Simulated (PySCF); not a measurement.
# How long does PBE0 take for C6H8NOP?

C6H8NOP (SMILES COC=Pn1cccc1) has 17 atoms, and is taken here as neutral and with spin multiplicity 1. An NMR calculation at the PBE0/pcSseg-1 level (200 basis functions) finished in 55 s in PySCF, on 1 thread of an Intel Xeon at 2.7 GHz.

Neighbour distances include: P–N 1.71 Å, C–P 1.68 Å, C–O 1.35 to 1.41 Å, C–N 1.37 to 1.38 Å. NMR calculations with field gradients, computed with PySCF 2.14.0 (with in-house routines). Settings: density fitting. Each run used 1 thread of an Intel Xeon at 2.7 GHz.

| Method | Basis | Mean C shielding (ppm) | Mean H shielding (ppm) | HOMO–LUMO gap (eV) | Wall time | Notes |
| --- | --- | --- | --- | --- | --- | --- |
| KT2 | STO-3G (57 functions) | 138.1 | 28.34 | 3.64 | 16 s | continuum solvent, benzene; also a triplet excitation |
| BHandHLYP | def2-SVPD (251 functions) | 77.3 | 26.16 | 6.73 | 2.0 min |  |
| PBE0 | pcSseg-1 (200 functions) | 64.1 | 25.87 | 4.90 | 55 s | also a triplet excitation |

No ratio to KT2/STO-3G is drawn for BHandHLYP/def2-SVPD or PBE0/pcSseg-1, since the runs differ in settings.

Each time is the wall time of a single run on a host shared with other jobs, which makes it rough. The results hold for the settings shown, and need not be converged.
